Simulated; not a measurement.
# What PBE0 and CCSD(T) cost for GaBH2F2

GaBH2F2 (SMILES F[BH2-][Ga+][F]) has 6 atoms, and is taken here as neutral and with spin multiplicity 1. A run at the CCSD(T)/def2-TZVP level (153 basis functions) finished in 22 s, on 1 thread of an Intel Xeon 6975P-C (Granite Rapids). Every run below took under a minute.

Neighbour distances: Ga–F 1.77 Å, Ga–B 2.49 Å, B–F 1.33 Å, B–H 1.22 Å. Single points, run with an electronic-structure code. Each one ran with 1 thread of an Intel Xeon 6975P-C (Granite Rapids).
- PBE0 (def2-TZVPD, 189 functions; also forces): 4.2 s; energy −2150.29224 hartree, HOMO–LUMO gap 5.75 eV, dipole 0.82 D
- CCSD(T) (def2-TZVP, 153 functions; 12 frozen orbitals): 22 s; energy −2149.00917 hartree, correlation energy −0.85632 hartree

No cost ratio is given, since the runs differ in settings.

The CCSD(T)/def2-TZVP run was launched with `dft run input.yaml --threads 1 --pin off --max-ram 2610MiB --events-out events.jsonl --progress --plain --runs-dir runs`.

Times are wall-clock times, each measured once on a host shared with other jobs, which makes it rough. The program was a development build of December 2026, and later builds may differ in speed. Unless noted, its times include a search for a lower state from other starts. Results belong to these settings; their convergence is not shown here.
